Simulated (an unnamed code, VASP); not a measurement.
# What r²SCAN cost for Sn10

The system is a slab of composition Sn10. A relaxation of the atoms at the r²SCAN level (10 atoms, 8×8×1 k mesh) took 8.3 min in the unnamed code, on 2 threads of an Intel Xeon Platinum 8488C (Sapphire Rapids).

Starting cell: 10 atoms, edges of 4.456, 4.456 and 26.902 Å, angles of 90°, 90° and 82.7°. Relaxation of the atoms, computed with the unnamed code. Settings: plane waves to 500 eV with PAW; an 8×8×1 k mesh; no spin polarisation. r²SCAN took 8.3 min on 2 threads of an Intel Xeon Platinum 8488C (Sapphire Rapids). Result: no gap.

Another structure of this composition: 10 atoms, edges of 3.214, 5.946 and 26.892 Å, angles of 90°. Single point with forces and stress, computed with VASP 6.6.1. Settings: plane waves to 520 eV with PAW (Sn_d); an 11×6×1 k mesh; no spin polarisation; PBE. Result: no gap.

The r²SCAN run was launched with `dft run input.yaml --threads 2 --pin off --max-ram 5120MiB --backend cpu --events-out ev --progress --plain --runs-dir out`.

Times are wall-clock times, each measured once on a shared host, where other jobs can slow it. The unnamed code was a development build of December 2026, and later builds may differ in speed. The results hold for the settings shown, and need not be converged.
